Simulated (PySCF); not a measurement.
# How long does PBE0 take for C5H7FO?

C5H7FO (SMILES FC1CC2OC2C1) has 14 atoms, and is taken here as neutral and with spin multiplicity 1. An NMR calculation at the PBE0/pcSseg-1 level (154 basis functions) finished in 21 s in PySCF, on 1 thread of an Arm Neoverse V1.

Neighbour distances: C–F 1.38 Å, C–O 1.40 Å, C–C 1.46 to 1.54 Å, C–H 1.08 to 1.09 Å. NMR calculations, computed with PySCF 2.14.0 (with in-house routines). Settings: pcSseg-1 (154 functions); density fitting. Hardware for each run: 1 thread of an Arm Neoverse V1.

| Method | Mean C shielding (ppm) | Mean H shielding (ppm) | HOMO–LUMO gap (eV) | Wall time | Notes |
| --- | --- | --- | --- | --- | --- |
| KT2 | 129.7 | 28.58 | 7.28 | 18 s | continuum solvent, dichloromethane |
| PBE0 | 131.7 | 28.87 | 9.44 | 21 s | also field gradients and fields on a grid |

No ratio is drawn from the two times, since the runs differ in settings.

Times are wall-clock times, each measured once on a host shared with other jobs, which makes it rough. The results hold for the settings shown, and need not be converged.
